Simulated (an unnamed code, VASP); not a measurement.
# NaVSb: results and run times by method

The system is a crystal of composition NaVSb. A run at the r²SCAN level (6 atoms, 5×5×3 k mesh) needed 13 min in VASP, with 1 MPI rank on an AMD EPYC (Zen 3).

Cell: 6 atoms, space group P4/nmm, edges of 4.479, 4.479 and 7.555 Å, angles of 90°, 25.26 Å³ per atom. Single point with forces, stress and populations, computed with VASP 6.6.1. Settings: plane waves to 550 eV with PAW (Na_pv, Sb, V_sv); a 5×5×3 k mesh; spin-polarised. r²SCAN took 13 min with 1 MPI rank on an AMD EPYC (Zen 3). Result: no gap, pressure −2.2 GPa, largest force 0.106 eV/Å.

The time of r²SCAN includes a first step with PBE, which took 4.0 min.

Another cell: 6 atoms, space group P4/nmm, edges of 4.289, 4.289 and 7.525 Å, angles of 90°, 23.07 Å³ per atom. Single point with forces and stress, run with the unnamed code. Settings: plane waves to 420 eV with PAW; a 4×4×3 k mesh; no spin polarisation; PBE. Result: no gap, pressure 3.9 GPa, largest force 1.885 eV/Å.

The forces show that the atoms are well away from equilibrium.

Each step of the r²SCAN run was launched with `mpirun -np 1 vasp_std > vasp.out`.

Each time is the wall time of a single run on a host shared with other jobs, which makes it rough. Results belong to these settings; their convergence is not shown here.
